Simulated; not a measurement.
How long does r²SCAN take for C5H3BrO2S?

C5H3BrO2S (SMILES O=COc1ccsc1Br) has 12 atoms, and is taken here as neutral and with spin multiplicity 1. A run at the r²SCAN-D4/def2-SVP level (163 basis functions) needed 3.3 s, on 4 threads of an Arm Neoverse V1. Every run below took under ten seconds.

Neighbour distances include: C–Br 1.87 Å, C–S 1.72 Å, C–O 1.19 to 1.38 Å, C–C 1.36 to 1.42 Å. Single points, computed with an electronic-structure code. Each run used 4 threads of an Arm Neoverse V1.

Method     Basis                     Energy (hartree)  Wall time  Notes
r²SCAN-D4  def2-SVP (163 functions)  −3314.20778       3.3 s      no search from other starts
HF         STO-3G (65 functions)     −3274.25786       0.40 s

No ratio is drawn from the two times, since the runs differ in settings.

The r²SCAN-D4/def2-SVP run was launched with:
    dft run input.yaml --threads 4 --pin off --max-ram 7830MiB --events-out events.jsonl --progress --plain --runs-dir runs

Times are wall-clock times, each measured once on a shared host, where other jobs can slow it. The times of the program are those of a development build of December 2026. Unless noted, its times include a search for a lower state from other starts. Results belong to these settings; their convergence is not shown here.
